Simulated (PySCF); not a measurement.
# What ωB97X and PBE0 cost for C4H8OS2

C4H8OS2 (SMILES CSC1CCS1=O) has 15 atoms, and is taken here as neutral and with spin multiplicity 1. An NMR calculation at the PBE0/pcSseg-1 level (173 basis functions) finished in 21 s in PySCF, on 1 thread of an Arm Neoverse V2. Every run below took under a minute.

Neighbour distances: S–O 1.46 Å, C–S 1.80 to 1.89 Å, C–C 1.52 Å, C–H 1.08 to 1.09 Å. NMR calculations, run with PySCF 2.14.0 (with in-house routines). Settings: density fitting. Each one ran with 1 thread of an Arm Neoverse V2.

| Method | Basis | Mean C shielding (ppm) | Mean H shielding (ppm) | HOMO–LUMO gap (eV) | Wall time | Notes |
| --- | --- | --- | --- | --- | --- | --- |
| PBE0 | pcSseg-1 (173 functions) | 143.3 | 28.97 | 6.46 | 21 s | also field gradients |
| ωB97X | 6-31G (87 functions) | 163.6 | 30.47 | 10.91 | 11 s | continuum solvent, cyclohexane |

No ratio is drawn from the two times, since the runs differ in settings.

Each time is the wall time of a single run on a shared host, where other jobs can slow it. Results belong to these settings; their convergence is not shown here.
